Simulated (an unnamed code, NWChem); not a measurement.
Timings for GaH3SeO: LDA, CCSD(T) and more

GaH3SeO (SMILES [OH][GaH][SeH]) has 6 atoms, and is taken here as neutral and with spin multiplicity 1. A run at the CCSD(T)/def2-TZVPP level (169 basis functions) needed 58 s in the unnamed code, on 2 threads of an Arm Neoverse V2.

Neighbour distances include: Ga–Se 2.33 Å, Ga–O 1.78 Å, Se–H 1.47 Å, Ga–H 1.55 Å. Single points, computed with the unnamed code. Each run used 2 threads of an Arm Neoverse V2.

Method      Basis                       Energy (hartree)  Correlation energy (hartree)  HOMO–LUMO gap (eV)  Dipole (D)  Wall time  Notes
LDA         def2-TZVPP (169 functions)  −4396.53236       –                             4.45                –           1.0 s
BLYP-D4     def2-TZVPP (169 functions)  −4403.63733       –                             4.46                –           1.8 s
B97M-V      def2-TZVPP (169 functions)  −4402.70580       –                             4.98                –           7.5 s
r²SCAN-D4   def2-TZVPP (169 functions)  −4403.48057       –                             5.10                0.88        4.1 s      also forces
HSE06-D4    def2-TZVPP (169 functions)  −4402.92033       –                             5.71                –           3.1 s
PBE0-D4     def2-TZVPP (169 functions)  −4402.92143       –                             6.47                –           2.7 s
r²SCAN0-D4  def2-TZVPP (169 functions)  −4403.43418       –                             6.81                –           4.7 s
PBE-QIDH    def2-TZVPP (169 functions)  −4402.25598       –                             –                   –           4.6 s      19 frozen orbitals
MP2         def2-QZVPP (325 functions)  −4401.21560       −1.31712                      –                   –           15 s       19 frozen orbitals
RPA@PBE     def2-TZVPP (169 functions)  −4400.88617       −1.14267                      –                   –           4.4 s      19 frozen orbitals
CCSD(T)     def2-TZVPP (169 functions)  −4400.58933       −0.78249                      –                   –           58 s       19 frozen orbitals

At the same numerical settings on the same kind of machine, PBE-QIDH/def2-TZVPP took about 4.6 times as long as LDA/def2-TZVPP, RPA@PBE/def2-TZVPP about 4.4 times and CCSD(T)/def2-TZVPP about 58 times. No ratio to LDA/def2-TZVPP is drawn for r²SCAN-D4/def2-TZVPP or MP2/def2-QZVPP, since the runs differ in settings.

Neighbour distances include: Ga–Se 2.33 Å, Ga–O 1.78 Å, Se–H 1.47 Å, Ga–H 1.55 Å. Single points, run with NWChem 7.3.0. Hardware for each run: 1 thread of an AMD EPYC 9R45 (Zen 5).

Method   Basis                   Energy (hartree)  Correlation energy (hartree)  HOMO–LUMO gap (eV)  Dipole (D)  Notes
B3LYP    6-31G* (84 functions)   −4402.99063       –                             5.96                1.08        also forces
CCSD(T)  pcseg-1 (83 functions)  −4399.60630       −0.43058                      –                   –           19 frozen orbitals

The CCSD(T)/def2-TZVPP run was launched with:
    dft run in.yaml --threads 2 --pin off --events-out ev --progress --plain --max-ram 4352MiB

Each time is the wall time of a single run on a shared host, where other jobs can slow it. The times of the unnamed code are those of a development build of December 2026. Unless noted, its times include a search for a lower state from other starts. Results belong to these settings; their convergence is not shown here.
